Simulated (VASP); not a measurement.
# Ba2Cd3P4H2O16: results and run times by method

The system is a periodic cell of composition Ba2Cd3P4H2O16. A run at the r²SCAN level (54 atoms, 3×3×3 k mesh) took 16 min in VASP, on one NVIDIA H100 GPU and 1 MPI rank on an AMD EPYC 7R13 (Zen 3).

Cell: 54 atoms, space group P2_1/c, edges of 8.092, 9.151 and 9.821 Å, angles of 90°, 100.9° and 90°, 13.23 Å³ per atom. Single points with forces, stress and field gradients, run with VASP 6.6.1. Settings: plane waves to 520 eV with PAW (Ba_sv, Cd, H, O, P); a 3×3×3 k mesh; no spin polarisation. Each run used one NVIDIA H100 GPU and 1 MPI rank on an AMD EPYC 7R13 (Zen 3).

| Method | Gap (eV) | Pressure (GPa) | Largest force (eV/Å) | Wall time |
| --- | --- | --- | --- | --- |
| PBE | 3.59 | 4.0 | 0.137 | 11 min |
| r²SCAN | 4.15 | −0.7 | 0.782 | 16 min |

No ratio is drawn from the two times, because of a GPU on a shared host. The gap is 0.56 eV wider with r²SCAN than with PBE. The time of r²SCAN includes a first step with PBE, which took 7.5 min. A busy host probably lengthened the runs of PBE and r²SCAN.

Each step of the r²SCAN run was launched with `mpirun -np 1 vasp_std > vasp.out`.

Times are wall-clock times, each measured once on a host shared with other jobs, which makes it rough. Other jobs may have used the GPU too. Gaps are read on the k mesh, which can miss the band edges. The results hold for the settings shown, and need not be converged.
